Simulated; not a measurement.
# What PBE and CCSD(T) cost for CH6AlBrSi

CH6AlBrSi has 10 atoms, and is taken here as neutral and with spin multiplicity 1. A run at the CCSD(T)/def2-TZVPP level (247 basis functions) took 4.1 min, on 4 threads of an Arm Neoverse N1. Every run below took under five minutes.

Neighbour distances include: Si–Br 2.37 Å, Al–Br 2.67 Å, Al–Si 2.42 Å, Al–C 1.95 Å. Single points, computed with an electronic-structure code. Hardware for each run: 4 threads of an Arm Neoverse N1.

| Method | Basis | Energy (hartree) | Correlation energy (hartree) | HOMO–LUMO gap (eV) | Dipole (D) | Wall time | Notes |
| --- | --- | --- | --- | --- | --- | --- | --- |
| PBE-D4 | def2-TZVPP (247 functions) | −3147.13559 | – | 4.18 | 1.14 | 4.5 s | also forces |
| r²SCAN-D4 | def2-TZVPP (247 functions) | −3147.77323 | – | 4.67 | 1.21 | 9.5 s | also forces |
| PBE0-D4 | def2-TZVPP (247 functions) | −3147.28714 | – | 6.05 | – | 6.0 s |  |
| ωB97M-V | def2-TZVPP (247 functions) | −3147.64935 | – | 9.82 | 1.38 | 23 s | also forces |
| ωB97X-V | def2-TZVPP (247 functions) | −3147.53316 | – | 10.26 | – | 16 s |  |
| B2PLYP | def2-TZVPP (247 functions) | −3147.19940 | – | – | – | 11 s | 20 frozen orbitals |
| MP2 | def2-QZVPP (466 functions) | −3145.77531 | −1.00768 | – | – | 38 s | 20 frozen orbitals |
| CCSD(T) | def2-TZVPP (247 functions) | −3145.43838 | −0.73778 | – | – | 4.1 min | 20 frozen orbitals |

At the same numerical settings on the same kind of machine, r²SCAN-D4/def2-TZVPP took about 2.1 times as long as PBE-D4/def2-TZVPP, and ωB97M-V/def2-TZVPP about 5.0 times. No ratio to PBE-D4/def2-TZVPP is drawn for the other higher levels, since the runs differ in settings.

The CCSD(T)/def2-TZVPP run was launched with `dft run in.yaml --threads 4 --pin off --events-out ev --progress --plain --max-ram 10444MiB`.

Times are wall-clock times, each measured once on a host shared with other jobs, which makes it rough. The times of the program are those of a development build of December 2026. Unless noted, its times include a search for a lower state from other starts. Results belong to these settings; their convergence is not shown here.
